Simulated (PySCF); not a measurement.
Timings for C3H2BrNSSe: WP04 and B3LYP

C3H2BrNSSe (SMILES [SeH]c1cnsc1Br) has 9 atoms, and is taken here as neutral and with spin multiplicity 1. A run at the B3LYP/def2-SVP level (148 basis functions) finished in 20 s in PySCF, on 1 thread of an Intel Xeon at 2.5 GHz. Every run below took under five minutes.

Neighbour distances include: C–Br 1.87 Å, C–Se 1.89 Å, N–S 1.63 Å, C–S 1.73 Å. NMR calculation, run with PySCF 2.14.0 (with in-house routines). Settings: pcSseg-1 (184 functions); density fitting; continuum solvent, acetone. WP04 took 68 s on 1 thread of an Intel Xeon at 2.5 GHz. Result: mean C shielding 18.8 ppm, mean H shielding 25.62 ppm, HOMO–LUMO gap 4.26 eV.

The geometry is the same as above. Single point, run with PySCF 2.14.0 (with in-house routines). Settings: def2-SVP (148 functions); density fitting; continuum solvent, acetone. B3LYP took 20 s on 1 thread of an Intel Xeon at 2.5 GHz. Result: energy −5543.36082 hartree, HOMO–LUMO gap 4.93 eV, dipole 2.20 D.

Times are wall-clock times, each measured once on a host shared with other jobs, which makes it rough. The results hold for the settings shown, and need not be converged.
